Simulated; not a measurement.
# Timings for SnSi2NH7O: r²SCAN and PBE0

SnSi2NH7O (SMILES [SiH3]O[SiH2][NH][SnH]) has 12 atoms, and is taken here as neutral and with spin multiplicity 3, which need not be its ground state. A run at the PBE0/def2-SVPD level (179 basis functions) finished in 17 s, on 2 threads of an Arm Neoverse V1. Every run below took under a minute.

Neighbour distances include: Sn–N 2.06 Å, Si–O 1.66 Å, Si–N 1.73 Å, Sn–H 1.79 Å. Single point, run with an electronic-structure code. Settings: def2-SVPD (179 functions); unrestricted; core potential. PBE0 took 17 s on 2 threads of an Arm Neoverse V1. Result: energy −926.81633 hartree.

Another geometry was used too. Neighbour distances include: Sn–N 2.08 Å, Si–O 1.60 to 1.63 Å, Si–N 1.73 Å, Sn–H 1.87 Å. Single point, computed with an electronic-structure code. Settings: def2-SVP (125 functions); unrestricted; no search from other starts; core potential. r²SCAN-D4 took 6.6 s on 2 threads of an Arm Neoverse V1. Result: energy −927.14166 hartree.

The PBE0/def2-SVPD run was launched with `dft run input.yaml --threads 2 --pin off --max-ram 5220MiB --events-out events.jsonl --progress --plain --runs-dir runs`.

Times are wall-clock times, each measured once on a shared host, where other jobs can slow it. The times of the program are those of a development build of December 2026. Unless noted, its times include a search for a lower state from other starts. The results hold for the settings shown, and need not be converged.
